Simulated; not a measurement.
# HfO2 at 5 levels of theory: results, times and hardware

The system is a crystal of composition HfO2. A run at the HSE06 level (6 atoms, 6×6×6 k mesh) took 88 s, on one NVIDIA H100 GPU and 2 threads of an AMD EPYC 7R13 (Zen 3). Every run below took under five minutes.

Cell: 6 atoms, space group I4_1/amd, edges of 5.981 Å, angles of 141°, 141° and 56.3°, 14.01 Å³ per atom. Single points with forces and stress, computed with an electronic-structure code. Settings: no spin polarisation.
- PBE (plane waves to 420 eV with PAW; 10×10×10 mesh; also bands on a path): 10 s on 2 threads of an AMD EPYC 7R13 (Zen 3); gap 4.46 eV, pressure 4.3 GPa, largest force 0.071 eV/Å
- r²SCAN (plane waves to 500 eV with PAW; 8×8×8 mesh): 12 s on 2 threads of an Arm Neoverse V2; gap 5.02 eV, pressure 0.0 GPa, largest force 0.000 eV/Å
- HSE06 (plane waves to 420 eV with PAW; 6×6×6 mesh; also bands on a path and fields on a grid): 88 s on one NVIDIA H100 GPU and 2 threads of an AMD EPYC 7R13 (Zen 3); gap 6.13 eV, pressure 0.2 GPa, largest force 0.069 eV/Å
- PBE0 (plane waves to 420 eV with PAW; 6×6×6 mesh; also bands on a path and fields on a grid): 90 s on one NVIDIA H100 GPU and 2 threads of an AMD EPYC 7R13 (Zen 3); gap 6.88 eV, pressure 0.3 GPa, largest force 0.065 eV/Å

No ratio to PBE is drawn for r²SCAN, HSE06 or PBE0, since the runs differ in hardware and settings.

Starting cell: 6 atoms, space group I4_1/amd, edges of 6.035 Å, angles of 141.1°, 141.1° and 56.2°, 14.33 Å³ per atom. Relaxations of cell and atoms, run with an electronic-structure code. Settings: an 8×8×8 k mesh; no spin polarisation. Each run used 2 threads of an AMD EPYC 7R13 (Zen 3).
- PBEsol (plane waves to 420 eV with PAW): 28 s; relaxed volume 13.92 Å³/atom, gap 4.37 eV
- r²SCAN (plane waves to 500 eV with PAW): 34 s; relaxed volume 14.01 Å³/atom, gap 5.02 eV

No cost ratio is given, since the runs differ in settings.

The r²SCAN (relaxation) run was launched with `dft run input.yaml --threads 2 --pin off --max-ram 20275MiB --backend cpu --events-out ev --progress --plain --runs-dir out`.

Times are wall-clock times, each measured once on a shared host, where other jobs can slow it. Other jobs may have used the GPU too. The times of the program are those of a development build of December 2026. Gaps are read on the k mesh, which can miss the band edges. Results belong to these settings; their convergence is not shown here.
